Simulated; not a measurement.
# What r²SCAN and CCSD(T) cost for CClF3

CClF3 has 5 atoms, and is taken here as neutral and with spin multiplicity 1. A run at the CCSD(T)/def2-TZVP level (161 basis functions) needed 56 s, on 1 thread of an Intel Xeon 6975P-C (Granite Rapids).

Neighbour distances: Cl–F 1.82 Å, C–Cl 1.56 Å, C–F 1.27 Å. Single points, computed with an electronic-structure code. Each one ran with 1 thread of an Intel Xeon 6975P-C (Granite Rapids).
- PBE0 (def2-TZVPD, 203 functions; also forces): 4.5 s; energy −797.22380 hartree, HOMO–LUMO gap 4.92 eV, dipole 3.63 D
- CCSD(T) (def2-TZVP, 161 functions; 9 frozen orbitals): 56 s; energy −796.66899 hartree, correlation energy −1.23560 hartree

No ratio is drawn from the two times, since the runs differ in settings.

Another geometry was used too. Neighbour distances: Cl–F 1.92 Å, C–Cl 1.51 Å, C–F 1.31 Å. Single point, run with an electronic-structure code. Settings: def2-SVP (74 functions); no search from other starts. r²SCAN-D4 took 1.2 s on 1 thread of an Intel Xeon 6975P-C (Granite Rapids). Result: energy −796.92818 hartree.

The CCSD(T)/def2-TZVP run was launched with `dft run input.yaml --threads 1 --pin off --max-ram 2610MiB --events-out events.jsonl --progress --plain --runs-dir runs`.

Times are wall-clock times, each measured once on a shared host, where other jobs can slow it. The times of the program are those of a development build of December 2026. Unless noted, its times include a search for a lower state from other starts. The results hold for the settings shown, and need not be converged.
